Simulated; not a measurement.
Timings for ScHf7HO16: PBE, HSE06 and more

The system is a supercell of composition ScHf7HO16 with a charge of −1 per cell. A run at the HSE06 level (25 atoms, 1×1×1 shifted k mesh) finished in 55 s, on one NVIDIA H100 GPU and 2 threads of an AMD EPYC 7R13 (Zen 3), building on an earlier run. Every run below took under a minute.

Cell: 25 atoms, edges of 7.471, 6.784 and 7.336 Å, angles of 63.8°, 65.7° and 61.7°, 11.36 Å³ per atom. Single points with forces, run with an electronic-structure code. Settings: a 1×1×1 shifted k mesh; spin-polarised; total moment held. Hardware for each run: one NVIDIA H100 GPU and 2 threads of an AMD EPYC 7R13 (Zen 3).

Method  Basis                         Gap (eV)  Largest force (eV/Å)  Net moment (μB)  Wall time  Notes
PBE     PAW (an earlier set), 550 eV  0.42      0.029                 1.00             10 s
r²SCAN  PAW (an earlier set), 500 eV  0.59      0.445                 1.00             17 s
HSE06   PAW (an earlier set), 420 eV  1.21      0.574                 1.00             55 s       started from an earlier run; also populations, field gradients and analysis of states

No ratio to PBE is drawn for r²SCAN or HSE06, since the runs differ in settings. At one k point in this cell, the results of HSE06 may be off.

Each time is the wall time of a single run on a host shared with other jobs, which makes it rough. Other jobs may have used the GPU too. The times of the program are those of a development build of December 2026. With spin, its times can include a search for a lower state. Gaps lie between the cell's highest filled and lowest empty level on the k mesh. The 1×1×1 mesh is coarse, and a denser one would cost more. The results hold for the settings shown, and need not be converged.
